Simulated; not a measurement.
What HF and r²SCAN cost for CH7InN

CH7InN has 10 atoms, and is taken here with a charge of +1 and with spin multiplicity 1. A run at the r²SCAN-D4/def2-SVP level (89 basis functions) finished in 1.4 s, on 2 threads of an Arm Neoverse V1.

Neighbour distances: In–N 2.65 Å, C–N 1.26 Å, N–H 1.02 Å, C–H 1.09 Å. No bond of normal length joins its 5 pieces, which come within 0.82 Å. Single points, run with an electronic-structure code. Each run used 2 threads of an Arm Neoverse V1.

Method     Basis                    Energy (hartree)  Wall time  Notes
r²SCAN-D4  def2-SVP (89 functions)  −286.84162        1.4 s      no search from other starts; core potential
HF         STO-3G (44 functions)    −5777.81227       0.30 s

No ratio is drawn from the two times, since the runs differ in settings.

The r²SCAN-D4/def2-SVP run was launched with:
    dft run input.yaml --threads 2 --pin off --max-ram 4350MiB --events-out events.jsonl --progress --plain --runs-dir runs

Times are wall-clock times, each measured once on a shared host, where other jobs can slow it. The times of the program are those of a development build of December 2026. Unless noted, its times include a search for a lower state from other starts. The results hold for the settings shown, and need not be converged.
